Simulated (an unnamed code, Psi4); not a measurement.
# Timings for MgN2H4: PBE, CCSD(T) and more

MgN2H4 (SMILES [NH2][Mg][NH2]) has 7 atoms, and is taken here as neutral and with spin multiplicity 3, which need not be its ground state. A run at the CCSD(T)/def2-TZVP level (118 basis functions) took 9.3 min in the unnamed code, on 1 thread of an Arm Neoverse V1.

Neighbour distances: Mg–N 1.89 Å, N–H 1.01 Å. Single points, run with the unnamed code. Settings: def2-TZVP (118 functions); unrestricted. Each one ran with 1 thread of an Arm Neoverse V1.

| Method | Energy (hartree) | Correlation energy (hartree) | Wall time | Notes |
| --- | --- | --- | --- | --- |
| PBE | −311.68978 | – | 18 s |  |
| revPBE | −311.87234 | – | 20 s |  |
| r²SCAN | −311.85542 | – | 45 s |  |
| HF | −310.80054 | – | 18 s |  |
| B3LYP | −311.96672 | – | 25 s |  |
| PBE0 | −311.69732 | – | 17 s |  |
| MP2 | −311.38932 | −0.58878 | 17 s | 3 frozen orbitals |
| CCSD(T) | −311.43792 | −0.63738 | 9.3 min | 3 frozen orbitals |

No ratio to PBE is drawn for the higher levels, because of different settings or searches for a lower state. MP2 gives 92 % of the correlation energy of CCSD(T).

The geometry is the same as above. Single point, computed with Psi4 1.11. Settings: def2-TZVP (118 functions); unrestricted; density fitting for correlation. B2PLYP (3 frozen orbitals) result: energy −311.77172 hartree.

The CCSD(T) run was launched with `dft run input.yaml --threads 1 --pin off --max-ram 2610MiB --events-out events.jsonl --progress --plain --runs-dir runs`.

Times are wall-clock times, each measured once on a host shared with other jobs, which makes it rough. The times of the unnamed code are those of a development build of December 2026. Unless noted, its times include a search for a lower state from other starts. Results belong to these settings; their convergence is not shown here.
